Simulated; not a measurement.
# C2H5BrO at 11 levels of theory: results, times and hardware

C2H5BrO (SMILES CC(O)Br) has 9 atoms, and is taken here as neutral and with spin multiplicity 1. A run at the CCSD(T)/def2-TZVPP level (211 basis functions) needed 24 s, on 4 threads of an Intel Xeon 6985P-C.

Neighbour distances include: C–Br 2.01 Å, C–O 1.37 Å, C–C 1.50 Å, O–H 0.96 Å. Single points, computed with an electronic-structure code. Hardware for each run: 4 threads of an Intel Xeon 6985P-C.

| Method | Basis | Energy (hartree) | Correlation energy (hartree) | HOMO–LUMO gap (eV) | Dipole (D) | Wall time | Notes |
| --- | --- | --- | --- | --- | --- | --- | --- |
| BLYP-D4 | def2-TZVPP (211 functions) | −2728.65087 | – | 5.35 | – | 0.95 s |  |
| revPBE-D4 | def2-TZVPP (211 functions) | −2728.42029 | – | 5.46 | – | 0.85 s |  |
| B97M-V | def2-TZVPP (211 functions) | −2728.18425 | – | 6.15 | – | 2.9 s |  |
| r²SCAN-D4 | def2-TZVPP (211 functions) | −2728.57068 | – | 6.00 | 2.10 | 1.7 s | also forces |
| HSE06-D4 | def2-TZVPP (211 functions) | −2728.19629 | – | 6.97 | – | 1.2 s |  |
| PBE0-D4 | def2-TZVPP (211 functions) | −2728.20033 | – | 7.75 | – | 1.1 s |  |
| r²SCANh-D4 | def2-TZVPP (211 functions) | −2728.56215 | – | 6.85 | – | 1.8 s |  |
| B2PLYP | def2-TZVPP (211 functions) | −2728.16182 | – | – | – | 2.1 s | 12 frozen orbitals |
| MP2 | def2-QZVPP (410 functions) | −2727.27458 | −1.22772 | – | – | 9.0 s | 12 frozen orbitals |
| RPA@PBE | def2-TZVPP (211 functions) | −2727.30183 | −1.35983 | – | – | 2.0 s | 12 frozen orbitals |
| CCSD(T) | def2-TZVPP (211 functions) | −2726.91776 | −0.92748 | – | – | 24 s | 12 frozen orbitals |

On like hardware and at like settings, B2PLYP/def2-TZVPP took about 0.74 times as long as B97M-V/def2-TZVPP, RPA@PBE/def2-TZVPP about 0.67 times and CCSD(T)/def2-TZVPP about 8.3 times. A ratio under one can come from fewer iterations or a quieter host. No ratio to B97M-V/def2-TZVPP is drawn for MP2/def2-QZVPP, since the runs differ in settings.

The CCSD(T)/def2-TZVPP run was launched with `dft run in.yaml --threads 4 --pin off --events-out ev --progress --plain --max-ram 10444MiB`.

Times are wall-clock times, each measured once on a shared host, where other jobs can slow it. The program was a development build of December 2026, and later builds may differ in speed. Unless noted, its times include a search for a lower state from other starts. Results belong to these settings; their convergence is not shown here.
